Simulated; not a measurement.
# CH7FSSi2 at 9 levels of theory: results, times and hardware

CH7FSSi2 (SMILES C[SiH2]S[SiH2]F) has 12 atoms, and is taken here as neutral and with spin multiplicity 1. A run at the CCSD(T)/def2-TZVPP level (286 basis functions) finished in 4.9 min, on 4 threads of an Arm Neoverse V1.

Neighbour distances include: Si–S 2.11 to 2.16 Å, Si–F 1.60 Å, Si–C 1.86 Å, Si–H 1.48 to 1.49 Å. Single points, run with an electronic-structure code. Each run used 4 threads of an Arm Neoverse V1.

| Method | Basis | Energy (hartree) | Correlation energy (hartree) | HOMO–LUMO gap (eV) | Dipole (D) | Wall time | Notes |
| --- | --- | --- | --- | --- | --- | --- | --- |
| PBE-D4 | def2-TZVPP (286 functions) | −1118.93635 | – | 5.72 | 2.18 | 3.6 s | also forces |
| r²SCAN-D4 | def2-TZVPP (286 functions) | −1119.41836 | – | 6.37 | 2.23 | 7.0 s | also forces |
| PBE0-D4 | def2-TZVPP (286 functions) | −1119.03890 | – | 7.78 | – | 5.0 s |  |
| ωB97M-V | def2-TZVPP (286 functions) | −1119.44062 | – | 11.69 | 2.20 | 18 s | also forces |
| ωB97X-V | def2-TZVPP (286 functions) | −1119.36623 | – | 12.14 | – | 12 s |  |
| B2PLYP | def2-TZVPP (286 functions) | −1119.09874 | – | – | – | 8.0 s | 17 frozen orbitals |
| MP2 | def2-QZVPP (534 functions) | −1117.97142 | −0.92353 | – | – | 37 s | 17 frozen orbitals |
| CCSD(T) | def2-TZVPP (286 functions) | −1117.95618 | −0.94470 | – | – | 4.9 min | 17 frozen orbitals |

On like hardware and at like settings, r²SCAN-D4/def2-TZVPP took about 1.9 times as long as PBE-D4/def2-TZVPP, and ωB97M-V/def2-TZVPP about 4.9 times. No ratio to PBE-D4/def2-TZVPP is drawn for the other higher levels, since the runs differ in settings.

Neighbour distances include: Si–S 2.11 to 2.16 Å, Si–F 1.60 Å, Si–C 1.86 Å, Si–H 1.48 to 1.49 Å. Single point, run with an electronic-structure code. Settings: cc-pVQZ (497 functions). RPA@PBE (17 frozen orbitals) took 21 s on 4 threads of an Arm Neoverse V2. Result: energy −1118.55601 hartree, correlation energy −1.58257 hartree.

The CCSD(T)/def2-TZVPP run was launched with `dft run in.yaml --threads 4 --pin off --events-out ev --progress --plain --max-ram 10444MiB`.

Each time is the wall time of a single run on a host shared with other jobs, which makes it rough. The times of the program are those of a development build of December 2026. Unless noted, its times include a search for a lower state from other starts. The results hold for the settings shown, and need not be converged.
